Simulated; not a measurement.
# The cost of calculations on Zr31AlHO64

The system is a supercell of composition Zr31AlHO64. A run at the HSE06 level (97 atoms, 1×1×1 shifted k mesh) took 33 s, on one NVIDIA GB200 GPU and 8 threads of an Arm Neoverse V2. Every run below took under a minute.

Cell: 97 atoms, edges of 10.256, 10.423 and 10.590 Å, angles of 90°, 99.6° and 90°, 11.51 Å³ per atom. Single point with forces, populations and analysis of states, computed with an electronic-structure code. Settings: plane waves to 420 eV with PAW; a 1×1×1 shifted k mesh; no spin polarisation; symmetry off. HSE06 took 33 s on one NVIDIA GB200 GPU and 8 threads of an Arm Neoverse V2. Result: gap 5.43 eV, largest force 0.875 eV/Å.

The forces show that the atoms are well away from equilibrium.

Starting cell: 97 atoms, edges of 10.256, 10.423 and 10.590 Å, angles of 90°, 99.6° and 90°, 11.51 Å³ per atom. Its atoms' positions may differ from those above. Relaxation of the atoms, run with an electronic-structure code. Further output: populations. Settings: plane waves to 420 eV with PAW; a 1×1×1 shifted k mesh; no spin polarisation; symmetry off. PBEsol took 16 s on one NVIDIA GB200 GPU and 8 threads of an Arm Neoverse V2. Result: gap 3.80 eV.

The HSE06 run was launched with `dft run in.yaml --threads 8 --pin off --max-ram 118750MiB --runs-dir r --events-out ev --progress --plain --backend cuda --devices 0, --max-vram 170GiB`.

Each time is the wall time of a single run on a host shared with other jobs, which makes it rough. Other jobs may have used the GPU too. The program was a development build of December 2026, and later builds may differ in speed. Gaps lie between the cell's highest filled and lowest empty level on the k mesh. The results hold for the settings shown, and need not be converged.
